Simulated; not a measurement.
# Timings for C4H10O2: HF, r²SCAN and more

C4H10O2 (SMILES CC(C)(O)CO) has 16 atoms, and is taken here as neutral and with spin multiplicity 1. A run at the r²SCAN-D4/def2-SVP level (134 basis functions) took 3.0 s, on 2 threads of an Arm Neoverse V2.

Neighbour distances: C–O 1.40 to 1.42 Å, C–C 1.53 to 1.54 Å, O–H 0.96 to 0.97 Å, C–H 1.09 to 1.10 Å. Single points, computed with an electronic-structure code. Each one ran with 2 threads of an Arm Neoverse V2.

| Method | Basis | Energy (hartree) | Wall time | Notes |
| --- | --- | --- | --- | --- |
| r²SCAN-D4 | def2-SVP (134 functions) | −308.48438 | 3.0 s | no search from other starts |
| HF | STO-3G (40 functions) | −303.12280 | 0.22 s |  |

No ratio is drawn from the two times, since the runs differ in settings.

Neighbour distances at the start: C–O 1.40 to 1.43 Å, C–C 1.50 to 1.56 Å, O–H 1.00 to 1.09 Å, C–H 1.07 to 1.14 Å. Geometry optimisation, computed with an electronic-structure code. Settings: STO-3G (40 functions). PBE0-D4 took 78 s on 1 thread of an Arm Neoverse N1. Result: energy −304.59323 hartree, dipole 2.68 D.

The r²SCAN-D4/def2-SVP run was launched with `dft run input.yaml --threads 2 --pin off --max-ram 4350MiB --events-out events.jsonl --progress --plain --runs-dir runs`.

Each time is the wall time of a single run on a host shared with other jobs, which makes it rough. The times of the program are those of a development build of December 2026. Unless noted, its times include a search for a lower state from other starts. The results hold for the settings shown, and need not be converged.
